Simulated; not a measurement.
# NH2SO2F at 2 levels of theory: results, times and hardware

NH2SO2F (SMILES O=S(F)NO) has 7 atoms, and is taken here as neutral and with spin multiplicity 1. A run at the r²SCAN-D4/def2-SVP level (84 basis functions) took 2.4 s, on 1 thread of an Arm Neoverse V1.

Neighbour distances include: S–F 1.69 Å, S–O 1.43 Å, N–S 1.72 Å, N–O 1.41 Å. Single points, run with an electronic-structure code. Hardware for each run: 1 thread of an Arm Neoverse V1.

| Method | Basis | Energy (hartree) | Wall time | Notes |
| --- | --- | --- | --- | --- |
| r²SCAN-D4 | def2-SVP (84 functions) | −703.78555 | 2.4 s | no search from other starts |
| HF | STO-3G (31 functions) | −693.52448 | 0.20 s |  |

No ratio is drawn from the two times, since the runs differ in settings.

The r²SCAN-D4/def2-SVP run was launched with `dft run input.yaml --threads 1 --pin off --max-ram 2610MiB --events-out events.jsonl --progress --plain --runs-dir runs`.

Each time is the wall time of a single run on a host shared with other jobs, which makes it rough. The times of the program are those of a development build of December 2026. Unless noted, its times include a search for a lower state from other starts. The results hold for the settings shown, and need not be converged.
